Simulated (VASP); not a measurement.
Timings for Fe3Ga: PBE, r²SCAN and more

The system is a crystal of composition Fe3Ga. A run at the r²SCAN level (4 atoms, 8×8×8 k mesh) took 5.8 min in VASP, with 1 MPI rank on an AMD EPYC (Zen 5). Every run below took under ten minutes.

Cell: 4 atoms, space group Fm-3m, edges of 4.089 Å, angles of 60°, 12.09 Å³ per atom. Single points with populations, run with VASP 6.6.1. Settings: spin-polarised.

Method      Basis                   k mesh    Gap (eV)  Pressure (GPa)  Net moment (μB)  Wall time  Hardware                                          Notes
LDA         PAW (Fe, Ga_d), 600 eV  12×12×12  none      −18.0           5.91             4.0 min    1 MPI rank, AMD EPYC (Zen 5)
PBE-D3(BJ)  PAW (Fe, Ga_d), 600 eV  5×5×5     none      −7.4            6.14             48 s       1 MPI rank, Intel Xeon Platinum 8375C (Ice Lake)
r²SCAN      PAW (Fe, Ga_d), 660 eV  8×8×8     none      0.8             7.67             5.8 min    1 MPI rank, AMD EPYC (Zen 5)                      also fields on a grid

No ratio to PBE-D3(BJ) is drawn for r²SCAN, since the runs differ in hardware and settings. The time of r²SCAN includes a first step with PBE, which took 72 s.

Each step of the r²SCAN run was launched with:
    mpirun -np 1 vasp_std > vasp.out

Each time is the wall time of a single run on a host shared with other jobs, which makes it rough. Results belong to these settings; their convergence is not shown here.
